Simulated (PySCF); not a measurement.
# What KT2 and B97-2 cost for C7H3NS2

C7H3NS2 (SMILES N#Cc1cc2ccsc2s1) has 13 atoms, and is taken here as neutral and with spin multiplicity 1. An NMR calculation at the B97-2/pcSseg-1 level (199 basis functions) finished in 26 s in PySCF, on 1 thread of an Intel Xeon Platinum 8581C (Emerald Rapids). Every run below took under a minute.

Neighbour distances: C–S 1.72 to 1.76 Å, C–N 1.15 Å, C–C 1.35 to 1.42 Å, C–H 1.07 to 1.08 Å. NMR calculations, computed with PySCF 2.14.0 (with in-house routines). Settings: pcSseg-1 (199 functions); density fitting. Each run used 1 thread of an Intel Xeon Platinum 8581C (Emerald Rapids).

| Method | Mean C shielding (ppm) | Mean H shielding (ppm) | HOMO–LUMO gap (eV) | Wall time | Notes |
| --- | --- | --- | --- | --- | --- |
| KT2 | 59.9 | 23.81 | 3.52 | 21 s | continuum solvent, water |
| B97-2 | 53.3 | 24.12 | 5.05 | 26 s | continuum solvent, cyclohexane |

No ratio is drawn from the two times, since the runs differ in settings.

Times are wall-clock times, each measured once on a shared host, where other jobs can slow it. Results belong to these settings; their convergence is not shown here.
